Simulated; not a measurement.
How long does r²SCAN take for C2H3FLi?

C2H3FLi has 7 atoms, and is taken here with a charge of −1 and with spin multiplicity 1. A run at the r²SCAN-D4/def2-SVPD level (99 basis functions) finished in 2.1 s, on 1 thread of an Arm Neoverse V2. Every run below took under ten seconds.

Neighbour distances include: C–F 1.43 Å, C–C 1.31 Å, Li–F 2.27 Å, Li–C 2.05 to 2.48 Å. Single points, run with an electronic-structure code. Hardware for each run: 1 thread of an Arm Neoverse V2.

Method     Basis                     Energy (hartree)  Wall time  Notes
r²SCAN-D4  def2-SVPD (99 functions)  −185.10789        2.1 s      no search from other starts
HF         STO-3G (23 functions)     −181.78332        0.10 s

No ratio is drawn from the two times, since the runs differ in settings.

The r²SCAN-D4/def2-SVPD run was launched with:
    dft run input.yaml --threads 1 --pin off --max-ram 2610MiB --events-out events.jsonl --progress --plain --runs-dir runs

Each time is the wall time of a single run on a shared host, where other jobs can slow it. The times of the program are those of a development build of December 2026. Unless noted, its times include a search for a lower state from other starts. The results hold for the settings shown, and need not be converged.
